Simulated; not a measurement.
# What PBE and B2PLYP cost for CNiO2

CNiO2 has 4 atoms, and is taken here as neutral and with spin multiplicity 3, which need not be its ground state. A run at the B2PLYP/def2-TZVPPD level took 75 s, on 4 threads of an Arm Neoverse V2.

Neighbour distances: Ni–C 1.98 Å, C–O 1.22 Å. Single points, computed with an electronic-structure code. Settings: def2-TZVPPD; unrestricted. Hardware for each run: 4 threads of an Arm Neoverse V2.
- PBE-D4: 43 s; energy −1696.52308 hartree
- r²SCAN-D4: 58 s; energy −1696.83759 hartree
- B3LYP-D4: 18 s; energy −1696.98700 hartree
- PBE0-D4: 17 s; energy −1696.49443 hartree
- ωB97M-V: 2.7 min; energy −1696.79404 hartree
- B2PLYP (8 frozen orbitals): 75 s; energy −1696.64118 hartree

No ratio to PBE-D4 is drawn for the higher levels, because of searches for a lower state.

The B2PLYP run was launched with `dft run input.yaml --threads 4 --pin off --max-ram 10240MiB --backend cpu --events-out ev --progress --plain --runs-dir out`.

Times are wall-clock times, each measured once on a shared host, where other jobs can slow it. The times of the program are those of a development build of December 2026. Unless noted, its times include a search for a lower state from other starts. Results belong to these settings; their convergence is not shown here.
